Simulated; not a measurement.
# GaSiNH2O: results and run times by method

GaSiNH2O (SMILES [NH2][Ga+][Si-]=O) has 6 atoms, and is taken here as neutral and with spin multiplicity 1. A run at the r²SCAN-D4/def2-SVP level (88 basis functions) finished in 1.6 s, on 2 threads of an Arm Neoverse V2. Every run below took under ten seconds.

Neighbour distances: Ga–Si 2.76 Å, Ga–N 1.90 Å, Si–O 1.51 Å, N–H 1.02 Å. Single points, run with an electronic-structure code. Each run used 2 threads of an Arm Neoverse V2.
- r²SCAN-D4 (def2-SVP, 88 functions; no search from other starts): 1.6 s; energy −2344.98434 hartree, HOMO–LUMO gap 2.88 eV
- HF (STO-3G, 39 functions): 0.64 s; energy −2315.11749 hartree

No ratio is drawn from the two times, since the runs differ in settings.

The r²SCAN-D4/def2-SVP run was launched with `dft run input.yaml --threads 2 --pin off --max-ram 4350MiB --events-out events.jsonl --progress --plain --runs-dir runs`.

Times are wall-clock times, each measured once on a shared host, where other jobs can slow it. The times of the program are those of a development build of December 2026. Unless noted, its times include a search for a lower state from other starts. Results belong to these settings; their convergence is not shown here.
